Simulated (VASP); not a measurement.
How long does r²SCAN take for ThIn?

The system is a crystal of composition ThIn. A run at the r²SCAN level (2 atoms, 10×10×10 k mesh) took 3.3 min in VASP, with 1 MPI rank on an Intel Xeon. Every run below took under five minutes.

Cell: 2 atoms, space group Pm-3m, edges of 3.887 Å, angles of 90°, 29.37 Å³ per atom. Single points, run with VASP 6.6.1. Settings: a 10×10×10 k mesh; no spin polarisation.

Method  Basis                   Gap (eV)  Pressure (GPa)  Wall time  Hardware
LDA     PAW (In_d, Th), 500 eV  none      −4.8            87 s       1 MPI rank, Intel Xeon Platinum 8481C (Sapphire Rapids)
PBEsol  PAW (In_d, Th), 500 eV  none      −3.1            83 s       1 MPI rank, Intel Xeon Platinum 8481C (Sapphire Rapids)
r²SCAN  PAW (In_d, Th), 800 eV  none      −0.3            3.3 min    1 MPI rank, Intel Xeon

No ratio to LDA is drawn for r²SCAN, since the runs differ in hardware and settings. The time of r²SCAN includes a first step with PBE, which took 56 s.

Each step of the r²SCAN run was launched with:
    mpirun -np 1 vasp_std > vasp.out

Times are wall-clock times, each measured once on a host shared with other jobs, which makes it rough. The results hold for the settings shown, and need not be converged.
